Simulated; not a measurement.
# AlSiNH2ClF: results and run times by method

AlSiNH2ClF (SMILES F[SiH]=[N][AlH][Cl]) has 7 atoms, and is taken here as neutral and with spin multiplicity 1. A run at the r²SCAN-D4/def2-SVP level (92 basis functions) needed 3.9 s, on 1 thread of an Intel Xeon at 2.5 GHz (Skylake/Cascade Lake). Every run below took under ten seconds.

Neighbour distances include: Al–Cl 2.02 Å, Si–F 1.61 Å, Si–N 1.61 Å, Al–N 1.79 Å. Single points, computed with an electronic-structure code. Each one ran with 1 thread of an Intel Xeon at 2.5 GHz (Skylake/Cascade Lake).

| Method | Basis | Energy (hartree) | Wall time | Notes |
| --- | --- | --- | --- | --- |
| r²SCAN-D4 | def2-SVP (92 functions) | −1147.46400 | 3.9 s | no search from other starts |
| HF | STO-3G (39 functions) | −1132.19329 | 0.44 s |  |

No ratio is drawn from the two times, since the runs differ in settings.

The r²SCAN-D4/def2-SVP run was launched with `dft run input.yaml --threads 1 --pin off --max-ram 2610MiB --events-out events.jsonl --progress --plain --runs-dir runs`.

Times are wall-clock times, each measured once on a host shared with other jobs, which makes it rough. The program was a development build of December 2026, and later builds may differ in speed. Unless noted, its times include a search for a lower state from other starts. The results hold for the settings shown, and need not be converged.
